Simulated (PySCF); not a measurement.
# What PBE and PBE0 cost for C2HFNa

C2HFNa has 5 atoms, and is taken here with a charge of +1 and with spin multiplicity 1. A run at the PBE0-D3(BJ)/def2-TZVP level (131 basis functions) took 3.2 s in PySCF, on 1 thread of an Arm Neoverse N1.

Neighbour distances: Na–C 2.59 to 3.00 Å, C–F 1.25 Å, C–C 1.21 Å, C–H 1.08 Å. Single points, run with PySCF 2.14.0 (with in-house routines). Settings: def2-TZVP (131 functions); density fitting. Each run used 1 thread of an Arm Neoverse N1.

| Method | Energy (hartree) | HOMO–LUMO gap (eV) | Wall time |
| --- | --- | --- | --- |
| PBE-D3(BJ) | −338.41389 | 5.21 | 6.9 s |
| M06-L | −338.69942 | 5.76 | 12 s |
| BHandHLYP | −338.62395 | 8.72 | 2.9 s |
| CAM-B3LYP-D3(BJ) | −338.64293 | 9.10 | 3.7 s |
| PBE0-D3(BJ) | −338.42827 | 7.24 | 3.2 s |

On like hardware and at like settings, PBE0-D3(BJ) took about 0.46 times as long as PBE-D3(BJ). A ratio under one can come from fewer iterations or a quieter host. No ratio to PBE-D3(BJ) is drawn for M06-L or BHandHLYP, because of different settings or a very short run.

Times are wall-clock times, each measured once on a shared host, where other jobs can slow it. The results hold for the settings shown, and need not be converged.
